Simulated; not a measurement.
Timings for Hf4WGe2: PBE and r²SCAN

The system is a crystal of composition Hf4WGe2. A run at the r²SCAN level (7 atoms, 12×12×12 k mesh) took 11 min, on 1 thread of an Intel Xeon at 2.7 GHz.

Cell: 7 atoms, space group I4/mmm, edges of 11.308 Å, angles of 162.3°, 162.3° and 25.1°, 18.99 Å³ per atom. Single points with forces, stress, bands on a path, DOS, Bader charges and populations, run with an electronic-structure code. Settings: a 12×12×12 k mesh; no spin polarisation. Hardware for each run: 1 thread of an Intel Xeon at 2.7 GHz.

Method  Basis        Gap (eV)  Pressure (GPa)  Largest force (eV/Å)  Wall time  Notes
PBE     PAW, 420 eV  none      0.0             0.003                 5.5 min
r²SCAN  PAW, 500 eV  none      −2.3            0.041                 11 min     also fields on a grid

No cost ratio is given, since the runs differ in settings.

The r²SCAN run was launched with:
    dft run input.yaml --threads 1 --pin off --max-ram 2560MiB --backend cpu --events-out ev --progress --plain --runs-dir out

Times are wall-clock times, each measured once on a host shared with other jobs, which makes it rough. The times of the program are those of a development build of December 2026. The results hold for the settings shown, and need not be converged.
